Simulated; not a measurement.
# C5H2N2O2 at 2 levels of theory: results, times and hardware

C5H2N2O2 (SMILES N#CC(C#N)=COC=O) has 11 atoms, and is taken here as neutral and with spin multiplicity 1. A run at the r²SCAN-D4/def2-SVP level (136 basis functions) took 1.9 s, on 4 threads of an Arm Neoverse V1. Every run below took under ten seconds.

Neighbour distances: C–O 1.19 to 1.35 Å, C–N 1.14 Å, C–C 1.35 to 1.42 Å, C–H 1.09 to 1.10 Å. Single points, run with an electronic-structure code. Hardware for each run: 4 threads of an Arm Neoverse V1.

| Method | Basis | Energy (hartree) | Wall time | Notes |
| --- | --- | --- | --- | --- |
| r²SCAN-D4 | def2-SVP (136 functions) | −451.03303 | 1.9 s | no search from other starts |
| HF | STO-3G (47 functions) | −443.25053 | 0.20 s |  |

No ratio is drawn from the two times, since the runs differ in settings.

The r²SCAN-D4/def2-SVP run was launched with `dft run input.yaml --threads 4 --pin off --max-ram 7830MiB --events-out events.jsonl --progress --plain --runs-dir runs`.

Times are wall-clock times, each measured once on a host shared with other jobs, which makes it rough. The times of the program are those of a development build of December 2026. Unless noted, its times include a search for a lower state from other starts. Results belong to these settings; their convergence is not shown here.
